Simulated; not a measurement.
# The cost of calculations on C4H9AlS

C4H9AlS (SMILES [AlH2][S]CC1CC1) has 15 atoms, and is taken here as neutral and with spin multiplicity 1. A run at the CCSD(T)/def2-SVP level (137 basis functions) needed 17 s, on 4 threads of an Arm Neoverse V1. Every run below took under a minute.

Neighbour distances include: Al–S 2.25 Å, C–S 1.85 Å, C–C 1.49 to 1.56 Å, Al–H 1.60 Å. Single points, computed with an electronic-structure code. Each run used 4 threads of an Arm Neoverse V1.
- MP2 (def2-TZVPP, 334 functions; 14 frozen orbitals): 9.3 s; energy −797.16414 hartree, correlation energy −0.94562 hartree
- CCSD(T) (def2-SVP, 137 functions; 14 frozen orbitals): 17 s; energy −796.68700 hartree, correlation energy −0.85904 hartree

No cost ratio is given, since the runs differ in settings.

Another geometry was used too. Neighbour distances include: Al–S 2.21 Å, C–S 1.85 Å, C–C 1.49 to 1.52 Å, Al–H 1.54 Å. Single point, run with an electronic-structure code. Settings: def2-SVP (137 functions); no search from other starts. r²SCAN-D4 took 2.4 s on 4 threads of an Arm Neoverse V1. Result: energy −797.98471 hartree.

The CCSD(T)/def2-SVP run was launched with `dft run input.yaml --threads 4 --pin off --max-ram 7830MiB --events-out events.jsonl --progress --plain --runs-dir runs`.

Times are wall-clock times, each measured once on a host shared with other jobs, which makes it rough. The program was a development build of December 2026, and later builds may differ in speed. Unless noted, its times include a search for a lower state from other starts. The results hold for the settings shown, and need not be converged.
